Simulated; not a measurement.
# What r²SCAN and CCSD(T) cost for C5H4N2

C5H4N2 (SMILES C#Cc1cn[nH]c1) has 11 atoms, and is taken here as neutral and with spin multiplicity 1. A run at the CCSD(T)/def2-SVP level (118 basis functions) finished in 38 s, on 2 threads of an Intel Xeon at 2.5 GHz (Skylake/Cascade Lake).

Neighbour distances include: N–N 1.35 Å, C–N 1.34 to 1.36 Å, C–C 1.23 to 1.43 Å, N–H 1.02 Å. Single points, computed with an electronic-structure code. Each run used 2 threads of an Intel Xeon at 2.5 GHz (Skylake/Cascade Lake).

| Method | Basis | Energy (hartree) | Correlation energy (hartree) | Wall time | Notes |
| --- | --- | --- | --- | --- | --- |
| MP2 | def2-TZVPP (273 functions) | −301.75376 | −1.17739 | 24 s | 7 frozen orbitals |
| CCSD(T) | def2-SVP (118 functions) | −301.28050 | −1.04114 | 38 s | 7 frozen orbitals |

No cost ratio is given, since the runs differ in settings.

Another geometry was used too. Neighbour distances include: N–N 1.33 Å, C–N 1.31 to 1.35 Å, C–C 1.20 to 1.41 Å, N–H 1.01 Å. Single point, computed with an electronic-structure code. Settings: def2-SVP (118 functions); no search from other starts. r²SCAN-D4 took 4.5 s on 2 threads of an Intel Xeon at 2.5 GHz (Skylake/Cascade Lake). Result: energy −301.95447 hartree, HOMO–LUMO gap 5.02 eV.

The CCSD(T)/def2-SVP run was launched with `dft run input.yaml --threads 2 --pin off --max-ram 5220MiB --events-out events.jsonl --progress --plain --runs-dir runs`.

Times are wall-clock times, each measured once on a host shared with other jobs, which makes it rough. The program was a development build of December 2026, and later builds may differ in speed. Unless noted, its times include a search for a lower state from other starts. The results hold for the settings shown, and need not be converged.
